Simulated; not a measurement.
# What PBE and B3LYP cost for SiH4OCl

SiH4OCl has 7 atoms, and is taken here as neutral and with spin multiplicity 2. A geometry optimisation at the B3LYP/def2-mTZVP level (80 basis functions) needed 25 s, on 2 threads of an Intel Xeon Platinum 8259CL (Cascade Lake).

Neighbour distances at the start: Si–O 1.66 Å, Si–H 1.47 to 1.48 Å, O–H 0.97 Å. No bond of normal length joins SiH4O and Cl, which come within 2.56 Å. Geometry optimisation, run with an electronic-structure code. Settings: def2-mTZVP (80 functions); unrestricted. B3LYP took 25 s on 2 threads of an Intel Xeon Platinum 8259CL (Cascade Lake). Result: energy −827.38320 hartree, dipole 3.31 D.

Neighbour distances at the start: Si–O 1.67 Å, Si–H 1.49 to 1.50 Å, O–H 0.98 Å. No bond of normal length joins SiH4O and Cl, which come within 2.56 Å. Geometry optimisation, run with an electronic-structure code. Settings: 6-31G* (61 functions); unrestricted. PBE-D4 took 23 s on 1 thread of an AMD EPYC 9R45 (Zen 5). Result: energy −826.83306 hartree, dipole 3.58 D.

The B3LYP/def2-mTZVP run was launched with `dft run input.yaml --threads 2 --pin off --max-ram 3072MiB --backend cpu --events-out ev --progress --plain --runs-dir out`.

Each time is the wall time of a single run on a host shared with other jobs, which makes it rough. The times of the program are those of a development build of December 2026. Unless noted, its times include a search for a lower state from other starts. The results hold for the settings shown, and need not be converged.
